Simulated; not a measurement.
# Timings for Zr7O15Cl: PBE and PBE0

The system is a supercell of composition Zr7O15Cl with a charge of −2 per cell. A run at the PBE0 level (23 atoms, 1×1×1 shifted k mesh) needed 61 s, on 8 threads of an Intel Xeon 6975P-C (Granite Rapids), building on an earlier run.

Cell: 23 atoms, edges of 7.358 Å, angles of 121°, 121° and 88.2°, 12.05 Å³ per atom. Single points with forces, computed with an electronic-structure code. Settings: plane waves to 420 eV with PAW (an earlier set); a 1×1×1 shifted k mesh; spin-polarised; total moment held. Each run used 8 threads of an Intel Xeon 6975P-C (Granite Rapids).

| Method | Gap (eV) | Largest force (eV/Å) | Net moment (μB) | Wall time | Notes |
| --- | --- | --- | --- | --- | --- |
| PBE | 0.03 | 10.352 | 1.00 | 1.8 s |  |
| PBE0 | 1.54 | 11.507 | 1.00 | 61 s | started from an earlier run |

No ratio is drawn from the two times, since the runs differ in settings. The gap is 1.51 eV wider with PBE0 than with PBE. The forces show that the atoms are well away from equilibrium.

The PBE0 run was launched with `dft run input.yaml --threads 8 --pin off --max-ram 18841MiB --backend cpu --events-out ev --progress --plain --runs-dir out`.

Each time is the wall time of a single run on a host shared with other jobs, which makes it rough. The program was a development build of December 2026, and later builds may differ in speed. With spin, its times can include a search for a lower state. Gaps lie between the cell's highest filled and lowest empty level on the k mesh. The 1×1×1 mesh is coarse, and a denser one would cost more. The results hold for the settings shown, and need not be converged.
